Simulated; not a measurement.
# Timings for CSi6: PBE, CCSD(T) and more

CSi6 has 7 atoms, and is taken here as neutral and with spin multiplicity 1. A run at the CCSD(T)/def2-TZVPP level (283 basis functions) needed 5.1 min, on 4 threads of an Intel Xeon Platinum 8375C (Ice Lake), building on an earlier run.

Neighbour distances: Si–Si 2.19 to 2.45 Å, Si–C 1.75 to 1.78 Å. Single points, computed with an electronic-structure code. Settings: no search from other starts; started from an earlier run. Hardware for each run: 4 threads of an Intel Xeon Platinum 8375C (Ice Lake).

| Method | Basis | Energy (hartree) | Correlation energy (hartree) | HOMO–LUMO gap (eV) | Dipole (D) | Wall time | Notes |
| --- | --- | --- | --- | --- | --- | --- | --- |
| LDA | def2-TZVP (253 functions) | −1767.75444 | – | 1.46 | – | 1.8 s |  |
| PBE-D4 | def2-TZVP (253 functions) | −1774.08154 | – | 1.50 | 2.35 | 4.9 s | also forces |
| B97M-V | def2-TZVP (253 functions) | −1774.53562 | – | 1.75 | – | 9.5 s |  |
| r²SCAN-D4 | def2-TZVP (253 functions) | −1774.79117 | – | 1.67 | – | 4.5 s |  |
| PBE0-D4 | def2-TZVP (253 functions) | −1774.20112 | – | 2.81 | – | 6.0 s |  |
| CCSD(T) | def2-TZVPP (283 functions) | −1772.18285 | −0.94156 | – | – | 5.1 min | 31 frozen orbitals |

No ratio to PBE-D4/def2-TZVP is drawn for the higher levels, since the runs differ in settings.

The CCSD(T)/def2-TZVPP run was launched with `dft run in.yaml --threads 4 --pin off --events-out ev --progress --plain --max-ram 4787MiB`.

Times are wall-clock times, each measured once on a shared host, where other jobs can slow it. The times of the program are those of a development build of December 2026. The results hold for the settings shown, and need not be converged.
